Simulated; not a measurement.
# C3H7BF2Si: results and run times by method

C3H7BF2Si (SMILES CC=CB(F)[SiH2]F) has 14 atoms, and is taken here as neutral and with spin multiplicity 1. A run at the r²SCAN-D4/def2-SVP level (137 basis functions) needed 1.5 s, on 4 threads of an Arm Neoverse V2.

Neighbour distances include: Si–F 1.63 Å, B–Si 1.97 Å, B–F 1.34 Å, C–C 1.34 to 1.49 Å. Single points, computed with an electronic-structure code. Each run used 4 threads of an Arm Neoverse V2.

| Method | Basis | Energy (hartree) | Wall time | Notes |
| --- | --- | --- | --- | --- |
| r²SCAN-D4 | def2-SVP (137 functions) | −632.09004 | 1.5 s | no search from other starts |
| HF | STO-3G (46 functions) | −622.38811 | 0.14 s |  |

No cost ratio is given, since the runs differ in settings.

The r²SCAN-D4/def2-SVP run was launched with `dft run input.yaml --threads 4 --pin off --max-ram 7830MiB --events-out events.jsonl --progress --plain --runs-dir runs`.

Each time is the wall time of a single run on a host shared with other jobs, which makes it rough. The program was a development build of December 2026, and later builds may differ in speed. Unless noted, its times include a search for a lower state from other starts. Results belong to these settings; their convergence is not shown here.
